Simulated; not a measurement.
# How long does RPA@PBE take for ZrGe12?

ZrGe12 has 13 atoms, and is taken here with a charge of +1 and with spin multiplicity 2. A run at the RPA@PBE/def2-SVP level (415 basis functions) took 11 s, on one NVIDIA H100 GPU and 2 threads of an AMD EPYC 7R13 (Zen 3), building on an earlier run. Every run below took under ten minutes.

Neighbour distances: Zr–Ge 2.69 to 3.31 Å, Ge–Ge 2.43 to 2.96 Å. Single points, computed with an electronic-structure code. Settings: unrestricted.
- PBE-D4 (def2-SVP, 415 functions; density fitting; core potential; started from an earlier run): 28 s on one NVIDIA H100 GPU and 2 threads of an AMD EPYC 7R13 (Zen 3); energy −24964.43649 hartree
- r²SCAN-D4 (def2-TZVP, 616 functions; no search from other starts; density fitting; core potential; started from an earlier run): 12 s on one NVIDIA H100 GPU and 2 threads of an AMD EPYC 7R13 (Zen 3); energy −24971.16182 hartree
- HF (STO-3G, 243 functions; no search from other starts): 4.9 min on 2 threads of an AMD EPYC 7R13 (Zen 3); energy −28124.36428 hartree
- PBE0-D4 (def2-SVP, 415 functions; no search from other starts; density fitting; core potential; started from an earlier run): 14 s on one NVIDIA H100 GPU and 2 threads of an AMD EPYC 7R13 (Zen 3); energy −24964.97488 hartree
- MP2 (def2-SVP, 415 functions; 108 frozen orbitals; no search from other starts; core potential; started from an earlier run): 20 s on one NVIDIA H100 GPU and 2 threads of an AMD EPYC 7R13 (Zen 3); energy −24950.68812 hartree, correlation energy −3.03312 hartree
- RPA@PBE (def2-SVP, 415 functions; 108 frozen orbitals; no search from other starts; core potential; started from an earlier run): 11 s on one NVIDIA H100 GPU and 2 threads of an AMD EPYC 7R13 (Zen 3); energy −24951.52270 hartree, correlation energy −4.11530 hartree

No ratio to PBE-D4/def2-SVP is drawn for the higher levels, since the runs differ in settings. ⟨S²⟩ of the unrestricted determinant reaches 1.72, against 0.75 for a pure spin state.

The RPA@PBE/def2-SVP run was launched with `dft run in.yaml --threads 2 --pin off --events-out ev --progress --plain --max-ram 32768MiB --backend cuda --devices 0, --max-vram 18GiB`.

Times are wall-clock times, each measured once on a shared host, where other jobs can slow it. Other jobs may have used the GPU too. The times of the program are those of a development build of December 2026. Unless noted, its times include a search for a lower state from other starts. The results hold for the settings shown, and need not be converged.
